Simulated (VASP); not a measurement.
# What PBEsol and r²SCAN cost for Ca4

The system is a slab of composition Ca4. A run at the r²SCAN level (4 atoms, 9×9×1 k mesh) needed 14 min in VASP, with 1 MPI rank on an Intel Xeon 6975P-C (Granite Rapids).

Starting cell: 4 atoms, edges of 3.814, 3.814 and 25.356 Å, angles of 90°, 90° and 109.7°. Relaxation of the atoms, computed with VASP 6.6.1. Settings: plane waves to 520 eV with PAW (Ca_sv); a 5×5×1 k mesh; no spin polarisation. PBEsol took 28 min with 1 MPI rank on an Intel Xeon Platinum 8259CL (Cascade Lake). Result: no gap.

Another structure of this composition: 4 atoms, edges of 3.938, 3.938 and 23.353 Å, angles of 90°. Single point with forces, stress and fields on a grid, run with VASP 6.6.1. Settings: plane waves to 520 eV with PAW (Ca_sv); a 9×9×1 k mesh; no spin polarisation. r²SCAN took 14 min with 1 MPI rank on an Intel Xeon 6975P-C (Granite Rapids). Result: no gap, largest force 0.015 eV/Å.

The time of r²SCAN includes a first step with PBE, which took 75 s. A busy host probably lengthened the run of r²SCAN.

Each step of the r²SCAN run was launched with `mpirun -np 1 vasp_std > vasp.out`.

Each time is the wall time of a single run on a shared host, where other jobs can slow it. Results belong to these settings; their convergence is not shown here.
